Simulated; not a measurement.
# How long does CCSD(T) take for C2H4AlFSn?

C2H4AlFSn (SMILES [F][SnH]1[CH]=[CH][AlH]1) has 9 atoms, and is taken here as neutral and with spin multiplicity 1. A run at the CCSD(T)/def2-TZVPP level (241 basis functions) needed 5.3 min, on 4 threads of an Arm Neoverse N1. Every run below took under ten minutes.

Neighbour distances include: Al–Sn 2.64 Å, Sn–F 1.94 Å, Sn–C 2.17 Å, Al–C 1.95 Å. Single points, run with an electronic-structure code. Settings: core potential. Each one ran with 4 threads of an Arm Neoverse N1.

| Method | Basis | Energy (hartree) | Correlation energy (hartree) | HOMO–LUMO gap (eV) | Dipole (D) | Wall time | Notes |
| --- | --- | --- | --- | --- | --- | --- | --- |
| BLYP-D4 | def2-TZVPP (241 functions) | −635.17954 | – | 3.09 | – | 3.6 s |  |
| revPBE-D4 | def2-TZVPP (241 functions) | −635.21209 | – | 3.12 | – | 3.9 s |  |
| B97M-V | def2-TZVPP (241 functions) | −635.16819 | – | 3.52 | – | 17 s |  |
| r²SCAN-D4 | def2-TZVPP (241 functions) | −635.22018 | – | 3.52 | 3.44 | 9.0 s | also forces |
| BHLYP-D4 | def2-TZVPP (241 functions) | −635.10816 | – | 6.66 | – | 6.0 s |  |
| HSE06-D4 | def2-TZVPP (241 functions) | −634.94198 | – | 4.14 | – | 6.5 s |  |
| PBE0-D4 | def2-TZVPP (241 functions) | −634.95861 | – | 4.90 | – | 6.0 s |  |
| PBE-QIDH | def2-TZVPP (241 functions) | −634.64064 | – | – | – | 11 s | 12 frozen orbitals |
| MP2 | def2-QZVPP (443 functions) | −634.07446 | −1.22452 | – | – | 32 s | 12 frozen orbitals |
| RPA@PBE | def2-TZVPP (241 functions) | −634.25384 | −1.49319 | – | – | 11 s | 12 frozen orbitals |
| CCSD(T) | def2-TZVPP (241 functions) | −633.85145 | −1.01872 | – | – | 5.3 min | 12 frozen orbitals |

At the same numerical settings on the same kind of machine, PBE-QIDH/def2-TZVPP took about 2.9 times as long as BLYP-D4/def2-TZVPP, RPA@PBE/def2-TZVPP about 3.0 times and CCSD(T)/def2-TZVPP about 88 times. No ratio to BLYP-D4/def2-TZVPP is drawn for r²SCAN-D4/def2-TZVPP or MP2/def2-QZVPP, since the runs differ in settings.

The CCSD(T)/def2-TZVPP run was launched with `dft run in.yaml --threads 4 --pin off --events-out ev --progress --plain --max-ram 10444MiB`.

Times are wall-clock times, each measured once on a shared host, where other jobs can slow it. The times of the program are those of a development build of December 2026. Unless noted, its times include a search for a lower state from other starts. The results hold for the settings shown, and need not be converged.
